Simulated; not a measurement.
ScRu2Sn: results and run times by method

The system is a crystal of composition ScRu2Sn. A relaxation of cell and atoms at the r²SCAN level (4 atoms, 12×12×12 k mesh) took 78 s, on 1 thread of an Arm Neoverse V2. Every run below took under five minutes.

Starting cell: 4 atoms, space group Fm-3m, edges of 4.520 Å, angles of 60°, 16.32 Å³ per atom. Relaxations of cell and atoms, computed with an electronic-structure code. Settings: a 12×12×12 k mesh; no spin polarisation. Each run used 1 thread of an Arm Neoverse V2.

Method  Basis        Relaxed volume (Å³/atom)  Gap (eV)  Wall time
PBE     PAW, 420 eV  16.56                     none      39 s
r²SCAN  PAW, 500 eV  16.24                     none      78 s

No ratio is drawn from the two times, since the runs differ in settings.

The r²SCAN run was launched with:
    dft run input.yaml --threads 1 --pin off --max-ram 2560MiB --backend cpu --events-out ev --progress --plain --runs-dir out

Each time is the wall time of a single run on a shared host, where other jobs can slow it. The times of the program are those of a development build of December 2026. Results belong to these settings; their convergence is not shown here.
